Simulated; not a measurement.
# C20H12ClCrN4 at 3 levels of theory: results, times and hardware

C20H12ClCrN4 has 38 atoms, and is taken here with a charge of −1 and with spin multiplicity 5, which need not be its ground state. A run at the PBE0-D4/def2-TZVP level (898 basis functions) took 38 s, on one NVIDIA H100 GPU and 2 threads of an AMD EPYC 7R13 (Zen 3). Every run below took under a minute.

Neighbour distances include: Cr–Cl 2.20 Å, Cr–N 2.04 Å, C–N 1.38 Å, C–C 1.37 to 1.45 Å. Single points, run with an electronic-structure code. Settings: def2-TZVP (898 functions); unrestricted; no search from other starts; density fitting. Each run used one NVIDIA H100 GPU and 2 threads of an AMD EPYC 7R13 (Zen 3).
- PBE-D4 (started from an earlier run): 25 s; energy −2492.11042 hartree
- r²SCAN-D4 (started from an earlier run): 27 s; energy −2493.10041 hartree
- PBE0-D4: 38 s; energy −2492.18640 hartree

No ratio to PBE-D4 is drawn for r²SCAN-D4 or PBE0-D4, because of different settings or a start from an earlier run. The highest filled level lies above zero in at least one run, where the extra charge is then held only by the finite basis.

The PBE0-D4 run was launched with `dft run in.yaml --threads 2 --pin off --events-out ev --progress --plain --max-ram 32768MiB --backend cuda --devices 0, --max-vram 18GiB`.

Times are wall-clock times, each measured once on a host shared with other jobs, which makes it rough. Other jobs may have used the GPU too. The program was a development build of December 2026, and later builds may differ in speed. The results hold for the settings shown, and need not be converged.
